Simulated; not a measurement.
C5H9AlO at 2 levels of theory: results, times and hardware

C5H9AlO has 16 atoms, and is taken here as neutral and with spin multiplicity 3, which need not be its ground state. A run at the PBE0/def2-SVPD level (219 basis functions) needed 56 s, on 2 threads of an Intel Xeon at 2.5 GHz (Skylake/Cascade Lake).

Neighbour distances include: Al–O 1.72 Å, Al–C 1.94 Å, C–O 1.34 Å, C–C 1.34 to 1.35 Å. Single point, computed with an electronic-structure code. Settings: def2-SVPD (219 functions); unrestricted. PBE0 took 56 s on 2 threads of an Intel Xeon at 2.5 GHz (Skylake/Cascade Lake). Result: energy −512.77290 hartree.

Another geometry was used too. Neighbour distances include: Al–O 1.66 Å, Al–C 1.99 Å, C–O 1.34 Å, C–C 1.32 to 1.33 Å. Single point, computed with an electronic-structure code. Settings: def2-SVP (147 functions); unrestricted; no search from other starts. r²SCAN-D4 took 13 s on 2 threads of an Intel Xeon at 2.5 GHz (Skylake/Cascade Lake). Result: energy −512.99876 hartree.

The PBE0/def2-SVPD run was launched with:
    dft run input.yaml --threads 2 --pin off --max-ram 5220MiB --events-out events.jsonl --progress --plain --runs-dir runs

Times are wall-clock times, each measured once on a host shared with other jobs, which makes it rough. The times of the program are those of a development build of December 2026. Unless noted, its times include a search for a lower state from other starts. Results belong to these settings; their convergence is not shown here.
